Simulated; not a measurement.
# What PBE and CCSD(T) cost for BHS

BHS has 3 atoms, and is taken here as neutral and with spin multiplicity 3, which need not be its ground state. A run at the CCSD(T)/def2-QZVPP level (157 basis functions) took 11 s, on 4 threads of an Arm Neoverse V2. Every run below took under a minute.

Neighbour distances: B–S 1.71 Å, S–H 1.37 Å. Single points, computed with an electronic-structure code.

| Method | Basis | Energy (hartree) | Correlation energy (hartree) | Dipole (D) | Wall time | Hardware | Notes |
| --- | --- | --- | --- | --- | --- | --- | --- |
| PBE | 6-31G (24 functions) | −423.22344 | – | – | 0.42 s | 1 thread, AMD EPYC 7R13 (Zen 3) | unrestricted |
| r²SCAN | 6-31G (24 functions) | −423.39940 | – | 1.19 | 1.0 s | 1 thread, AMD EPYC 7R13 (Zen 3) | unrestricted; also forces |
| HF | 6-31G (24 functions) | −422.61869 | – | – | 0.18 s | 1 thread, AMD EPYC 7R13 (Zen 3) | unrestricted |
| B3LYP | 6-31G (24 functions) | −423.45353 | – | – | 0.54 s | 1 thread, AMD EPYC 7R13 (Zen 3) | unrestricted |
| HSE06 | 6-31G (24 functions) | −423.25141 | – | – | 0.66 s | 1 thread, AMD EPYC 7R13 (Zen 3) | unrestricted |
| ωB97M-V | 6-31G (24 functions) | −423.38853 | – | 1.21 | 2.2 s | 1 thread, AMD EPYC 7R13 (Zen 3) | unrestricted; also forces |
| B2PLYP | 6-31G (24 functions) | −423.22713 | – | – | 0.66 s | 1 thread, AMD EPYC 7R13 (Zen 3) | 6 frozen orbitals; unrestricted |
| RPA@PBE | 6-31G (24 functions) | −422.76603 | −0.16408 | – | 0.57 s | 1 thread, AMD EPYC 7R13 (Zen 3) | 6 frozen orbitals; unrestricted |
| CCSD(T) | 6-31G (24 functions) | −422.71673 | −0.09804 | – | 0.82 s | 1 thread, AMD EPYC 7R13 (Zen 3) | 6 frozen orbitals; unrestricted; also forces |
| CCSD(T) | def2-QZVPP (157 functions) | −423.00589 | −0.28114 | – | 11 s | 4 threads, Arm Neoverse V2 | 6 frozen orbitals; unrestricted |
| CCSDT(Q) | 6-31G (24 functions) | −422.71754 | −0.09884 | – | 2.8 s | 1 thread, AMD EPYC 7R13 (Zen 3) | 6 frozen orbitals; unrestricted |
| CCSDTQ | 6-31G (24 functions) | −422.71752 | −0.09882 | – | 23 s | 1 × NVIDIA H100 + 2 threads, AMD EPYC 7R13 (Zen 3) | 6 frozen orbitals; unrestricted |
| full CI | 6-31G (24 functions) | −422.71750 | – | – | 5.5 s | 1 × NVIDIA H100 + 2 threads, AMD EPYC 7R13 (Zen 3) | 6 frozen orbitals; restricted open-shell |

No ratio to PBE/6-31G is drawn for the higher levels, because of different hardware or settings or searches for a lower state. CCSDTQ/6-31G lies 0.79 millihartree below CCSD(T)/6-31G.

The CCSD(T)/def2-QZVPP run was launched with `dft run in.yaml --threads 4 --pin off --events-out ev --progress --plain --max-ram 9574MiB`.

Times are wall-clock times, each measured once on a shared host, where other jobs can slow it. Other jobs may have used the GPU too. The times of the program are those of a development build of December 2026. Unless noted, its times include a search for a lower state from other starts. Results belong to these settings; their convergence is not shown here.
